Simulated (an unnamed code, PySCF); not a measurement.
# What PBE and CCSD(T) cost for C2F3I

C2F3I (SMILES FC(F)=C(F)I) has 6 atoms, and is taken here as neutral and with spin multiplicity 1. A run at the CCSD(T)/def2-SVP level (96 basis functions) needed 87 s in the unnamed code, on 1 thread of an Arm Neoverse V1.

Neighbour distances: C–I 2.06 Å, C–F 1.31 to 1.33 Å, C–C 1.32 Å. Single points, run with the unnamed code. Settings: def2-SVP (96 functions); core potential. Each one ran with 1 thread of an Arm Neoverse V1.

| Method | Energy (hartree) | Correlation energy (hartree) | HOMO–LUMO gap (eV) | Wall time | Notes |
| --- | --- | --- | --- | --- | --- |
| BLYP | −672.98921 | – | 3.75 | 8.1 s |  |
| PBE | −672.71504 | – | 3.78 | 8.1 s |  |
| r²SCAN | −673.03596 | – | 4.23 | 16 s |  |
| HF | −670.32692 | – | 12.40 | 5.4 s |  |
| B3LYP | −673.17828 | – | 5.51 | 11 s |  |
| BHLYP | −672.87545 | – | 8.11 | 11 s |  |
| ωB97M-V | −672.97581 | – | 10.27 | 1.8 min |  |
| B2PLYP | −672.50541 | – | – | 15 s | 9 frozen orbitals |
| MP2 | −671.24636 | −0.91944 | – | 6.6 s | 9 frozen orbitals |
| RPA@PBE | −671.62165 | −1.35367 | – | 17 s | 9 frozen orbitals |
| CCSD(T) | −671.29097 | −0.96406 | – | 87 s | 9 frozen orbitals |

On like hardware and at like settings, B2PLYP took about 1.8 times as long as PBE, MP2 about 0.82 times and RPA@PBE about 2.1 times. A ratio under one can come from fewer iterations or a quieter host. No ratio to PBE is drawn for CCSD(T), since the runs differ in settings. MP2 gives 95 % of the correlation energy of CCSD(T).

The geometry is the same as above. Single points, run with PySCF 2.14.0. Settings: 3-21G (76 functions). Each run used 1 thread of an Intel Xeon at 2.5 GHz (Skylake/Cascade Lake).

| Method | Energy (hartree) | Correlation energy (hartree) | HOMO–LUMO gap (eV) | Dipole (D) | Notes |
| --- | --- | --- | --- | --- | --- |
| BLYP | −7263.57840 | – | 3.73 | 0.49 | also forces |
| HF | −7259.25436 | – | 12.37 | 1.34 | also forces |
| PBE0 | −7262.85720 | – | 6.00 | 0.75 | also forces |
| CCSD(T) | −7259.84147 | −0.58711 | – | – | 23 frozen orbitals |

The CCSD(T)/def2-SVP run was launched with `dft run molecule.yaml --threads 1 --pin off --max-ram 2610MiB --events-out events.jsonl --progress --plain --runs-dir runs`.

Each time is the wall time of a single run on a shared host, where other jobs can slow it. The times of the unnamed code are those of a development build of December 2026. Unless noted, its times include a search for a lower state from other starts. The results hold for the settings shown, and need not be converged.
